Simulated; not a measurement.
# Timings for LaGa3: PBE and r²SCAN

The system is a crystal of composition LaGa3. A run at the r²SCAN level (8 atoms, 6×6×8 k mesh) needed 2.4 min, on 1 thread of an Intel Xeon at 2.5 GHz (Skylake/Cascade Lake). Every run below took under five minutes.

Cell: 8 atoms, space group P6_3/mmc, edges of 6.655, 6.655 and 4.573 Å, angles of 90°, 90° and 120°, 21.93 Å³ per atom. Single points with forces and stress, run with an electronic-structure code. Settings: a 6×6×8 k mesh; no spin polarisation. Hardware for each run: 1 thread of an Intel Xeon at 2.5 GHz (Skylake/Cascade Lake).
- PBE (plane waves to 420 eV with PAW; also bands on a path, DOS, Bader charges and populations): 4.3 min; no gap, pressure 0.0 GPa, largest force 0.006 eV/Å
- r²SCAN (plane waves to 500 eV with PAW): 2.4 min; no gap, pressure −1.4 GPa, largest force 0.275 eV/Å

No cost ratio is given, since the runs differ in settings.

The r²SCAN run was launched with `dft run input.yaml --threads 1 --pin off --max-ram 2560MiB --backend cpu --events-out ev --progress --plain --runs-dir out`.

Times are wall-clock times, each measured once on a shared host, where other jobs can slow it. The times of the program are those of a development build of December 2026. Results belong to these settings; their convergence is not shown here.
